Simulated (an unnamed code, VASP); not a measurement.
# Timings for Cs2PdI6: PBEsol and r²SCAN

The system is a crystal of composition Cs2PdI6. A relaxation of cell and atoms at the r²SCAN+rVV10 level (9 atoms, 6×6×4 k mesh) took 4.3 min in the unnamed code, on 4 threads of an Arm Neoverse V2.

Starting cell: 9 atoms, space group P-31m, edges of 8.477, 8.477 and 7.029 Å, angles of 90°, 90° and 120°, 48.60 Å³ per atom. Relaxation of cell and atoms, run with the unnamed code. Settings: plane waves to 500 eV with PAW; a 6×6×4 k mesh; no spin polarisation. r²SCAN+rVV10 took 4.3 min on 4 threads of an Arm Neoverse V2. Result: relaxed volume 48.87 Å³/atom, gap 0.67 eV.

The cell is the same as at the start above. Single point with forces and stress, computed with VASP 6.6.1. Settings: plane waves to 500 eV with PAW (Cs_sv, I, Pd); a 6×6×4 k mesh; no spin polarisation. PBEsol result: gap 0.53 eV, pressure 0.0 GPa, largest force 0.013 eV/Å.

The r²SCAN+rVV10 run was launched with `dft run input.yaml --threads 4 --pin off --max-ram 4608MiB --backend cpu --events-out ev --progress --plain --runs-dir out`.

Times are wall-clock times, each measured once on a shared host, where other jobs can slow it. The unnamed code was a development build of December 2026, and later builds may differ in speed. Gaps are read on the k mesh, which can miss the band edges. Results belong to these settings; their convergence is not shown here.
